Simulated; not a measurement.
# What PBE and CCSD(T) cost for CH4BF2GaN2

CH4BF2GaN2 has 11 atoms, and is taken here with a charge of +1 and with spin multiplicity 2. A run at the CCSD(T)/def2-TZVPP level (290 basis functions) needed 45 s, on one NVIDIA H100 GPU and 2 threads of an AMD EPYC 7R13 (Zen 3).

Neighbour distances include: Ga–F 1.76 Å, Ga–N 1.80 Å, Ga–C 1.95 Å, C–F 1.41 Å. Single points, run with an electronic-structure code. Settings: unrestricted. Each one ran with one NVIDIA H100 GPU and 2 threads of an AMD EPYC 7R13 (Zen 3).

| Method | Basis | Energy (hartree) | Correlation energy (hartree) | Wall time | Notes |
| --- | --- | --- | --- | --- | --- |
| PBE-D4 | def2-TZVPP (290 functions) | −2298.59182 | – | 11 s |  |
| r²SCAN-D4 | def2-TZVPP (290 functions) | −2299.08766 | – | 13 s |  |
| B3LYP-D4 | def2-TZVPP (290 functions) | −2299.33235 | – | 18 s |  |
| PBE0-D4 | def2-TZVPP (290 functions) | −2298.62008 | – | 15 s |  |
| ωB97M-V | def2-TZVPP (290 functions) | −2299.03822 | – | 26 s |  |
| B2PLYP | def2-TZVPP (290 functions) | −2298.63862 | – | 12 s | 15 frozen orbitals |
| MP2 | def2-QZVPP (551 functions) | −2297.52011 | −1.67525 | 21 s | 15 frozen orbitals |
| CCSD(T) | def2-TZVPP (290 functions) | −2297.19646 | −1.40926 | 45 s | 15 frozen orbitals |

No ratio to PBE-D4/def2-TZVPP is drawn for the higher levels, because of different settings or searches for a lower state.

The CCSD(T)/def2-TZVPP run was launched with `dft run in.yaml --threads 2 --pin off --events-out ev --progress --plain --max-ram 32768MiB --backend cuda --devices 0, --max-vram 18GiB`.

Each time is the wall time of a single run on a shared host, where other jobs can slow it. Other jobs may have used the GPU too. The times of the program are those of a development build of December 2026. Unless noted, its times include a search for a lower state from other starts. The results hold for the settings shown, and need not be converged.
